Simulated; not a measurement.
# Na32SiF31 at 2 levels of theory: results, times and hardware

The system is a supercell of composition Na32SiF31 with a charge of −1 per cell. A run at the HSE06 level (64 atoms, 1×1×1 shifted k mesh) finished in 81 s, on one NVIDIA H100 GPU and 2 threads of an AMD EPYC 7R13 (Zen 3). Every run below took under five minutes.

Cell: 64 atoms, edges of 9.260 Å, angles of 90°, 12.41 Å³ per atom. Single point with forces, populations and analysis of states, computed with an electronic-structure code. Settings: plane waves to 420 eV with PAW; a 1×1×1 shifted k mesh; no spin polarisation; symmetry off. HSE06 took 81 s on one NVIDIA H100 GPU and 2 threads of an AMD EPYC 7R13 (Zen 3). Result: gap 0.68 eV, largest force 0.237 eV/Å.

Starting cell: 64 atoms, edges of 9.260 Å, angles of 90°, 12.41 Å³ per atom. Its atoms' positions may differ from those above. Relaxation of the atoms, run with an electronic-structure code. Further output: populations. Settings: plane waves to 420 eV with PAW; a 1×1×1 shifted k mesh; no spin polarisation; symmetry off. PBEsol took 18 s on one NVIDIA H100 GPU and 2 threads of an AMD EPYC 7R13 (Zen 3). Result: no gap.

The HSE06 run was launched with `dft run in.yaml --threads 2 --pin off --max-ram 30400MiB --runs-dir r --events-out ev --progress --plain --backend cuda --devices 0, --max-vram 18GiB`.

Each time is the wall time of a single run on a host shared with other jobs, which makes it rough. Other jobs may have used the GPU too. The times of the program are those of a development build of December 2026. Gaps lie between the cell's highest filled and lowest empty level on the k mesh. The 1×1×1 mesh is coarse, and a denser one would cost more. Results belong to these settings; their convergence is not shown here.
